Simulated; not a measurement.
# TiRuN2: results and run times by method

The system is a crystal of composition TiRuN2. A run at the r²SCAN level (4 atoms, 12×12×8 k mesh) took 23 s, on 1 thread of an Intel Xeon at 2.7 GHz. Every run below took under five minutes.

Cell: 4 atoms, space group P3m1, edges of 3.090, 3.090 and 5.222 Å, angles of 90°, 90° and 120°, 10.79 Å³ per atom. Single points with forces and stress, computed with an electronic-structure code. Settings: a 12×12×8 k mesh; no spin polarisation. Each run used 1 thread of an Intel Xeon at 2.7 GHz.
- PBE (plane waves to 420 eV with PAW; also bands on a path, DOS, Bader charges, populations and fields on a grid): 80 s; no gap, pressure 0.0 GPa, largest force 0.001 eV/Å
- r²SCAN (plane waves to 500 eV with PAW): 23 s; no gap, pressure −3.5 GPa, largest force 0.186 eV/Å

No ratio is drawn from the two times, since the runs differ in settings.

The r²SCAN run was launched with `dft run input.yaml --threads 1 --pin off --max-ram 2560MiB --backend cpu --events-out ev --progress --plain --runs-dir out`.

Each time is the wall time of a single run on a host shared with other jobs, which makes it rough. The program was a development build of December 2026, and later builds may differ in speed. The results hold for the settings shown, and need not be converged.
